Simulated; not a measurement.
# What PBE and CCSD(T) cost for Be4

Be4 has 4 atoms, and is taken here as neutral and with spin multiplicity 1. A geometry optimisation at the CCSD(T)/aug-cc-pVTZ level (184 basis functions) finished in 3.7 min, on 4 threads of an Intel Xeon Platinum 8375C (Ice Lake).

Neighbour distances at the start: Be–Be 2.05 Å. Geometry optimisations, computed with an electronic-structure code. Settings: aug-cc-pVTZ (184 functions).

| Method | Energy (hartree) | Correlation energy (hartree) | Wall time | Hardware |
| --- | --- | --- | --- | --- |
| PBE | −58.71156 | – | 8.3 s | 2 threads, Arm Neoverse V2 |
| r²SCAN | −58.79003 | – | 16 s | 2 threads, Arm Neoverse V1 |
| HF | −58.35806 | – | 6.6 s | 2 threads, Arm Neoverse V1 |
| B3LYP | −58.84410 | – | 15 s | 2 threads, Arm Neoverse V1 |
| PBE0 | −58.72431 | – | 8.7 s | 2 threads, Arm Neoverse V2 |
| ωB97X-V | −58.79384 | – | 31 s | 2 threads, Arm Neoverse V1 |
| B2PLYP | −58.76924 | – | 37 s | 2 threads, Arm Neoverse V2 |
| MP2 | −58.63307 | −0.27513 | 13 s | 2 threads, Arm Neoverse V2 |
| CCSD | −58.64818 | −0.29057 | 5.6 min | 2 threads, Arm Neoverse V1 |
| CCSD(T) | −58.67435 | −0.31650 | 3.7 min | 4 threads, Intel Xeon Platinum 8375C (Ice Lake) |

No ratio to PBE is drawn for the higher levels, because of different hardware or possibly different numbers of steps.

Neighbour distances: Be–Be 2.05 Å. Single points, run with an electronic-structure code. Settings: def2-TZVP (76 functions); no search from other starts; started from an earlier run. Hardware for each run: 4 threads of an Arm Neoverse V1.

| Method | Energy (hartree) | Correlation energy (hartree) | HOMO–LUMO gap (eV) | Wall time | Notes |
| --- | --- | --- | --- | --- | --- |
| revPBE | −58.82446 | – | 1.66 | 0.35 s |  |
| RPA@PBE | −58.90994 | −0.57801 | – | 0.55 s | no frozen orbitals |

No cost ratio is given, because of a start from an earlier run.

The CCSD(T)/aug-cc-pVTZ run was launched with `dft run input.yaml --threads 4 --pin off --max-ram 12288MiB --backend cpu --events-out ev --progress --plain --runs-dir out`.

Times are wall-clock times, each measured once on a shared host, where other jobs can slow it. The program was a development build of December 2026, and later builds may differ in speed. Unless noted, its times include a search for a lower state from other starts. The results hold for the settings shown, and need not be converged.
